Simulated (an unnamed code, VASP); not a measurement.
# Timings for Al4SbN3: PBE and r²SCAN

The system is a crystal of composition Al4SbN3. A run at the r²SCAN level (8 atoms, 8×4×6 k mesh) needed 11 s in the unnamed code, on 4 threads of an Intel Xeon Platinum 8259CL (Cascade Lake).

Cell: 8 atoms, space group Pmm2, edges of 3.108, 7.219 and 4.791 Å, angles of 90°, 13.44 Å³ per atom. Single points with forces, stress and bands on a path, run with the unnamed code. Settings: an 8×4×6 k mesh; no spin polarisation. Each one ran with 4 threads of an Intel Xeon Platinum 8259CL (Cascade Lake).

| Method | Basis | Gap (eV) | Pressure (GPa) | Largest force (eV/Å) | Wall time | Notes |
| --- | --- | --- | --- | --- | --- | --- |
| PBE | PAW, 420 eV | none | 3.3 | 0.173 | 8.7 s | also fields on a grid |
| r²SCAN | PAW, 500 eV | none | 0.0 | 0.004 | 11 s |  |

No ratio is drawn from the two times, since the runs differ in settings.

Starting cell: 8 atoms, space group Pmm2, edges of 3.132, 7.286 and 4.823 Å, angles of 90°, 13.76 Å³ per atom. Relaxation of cell and atoms, run with VASP 6.6.1. Settings: plane waves to 660 eV with PAW (Al, N, Sb); an 8×4×6 k mesh; no spin polarisation; r²SCAN. Result: relaxed volume 13.43 Å³/atom, no gap.

The r²SCAN (unnamed code) run was launched with `dft run input.yaml --threads 4 --pin off --max-ram 6451MiB --backend cpu --events-out ev --progress --plain --runs-dir out`.

Each time is the wall time of a single run on a host shared with other jobs, which makes it rough. The times of the unnamed code are those of a development build of December 2026. Results belong to these settings; their convergence is not shown here.
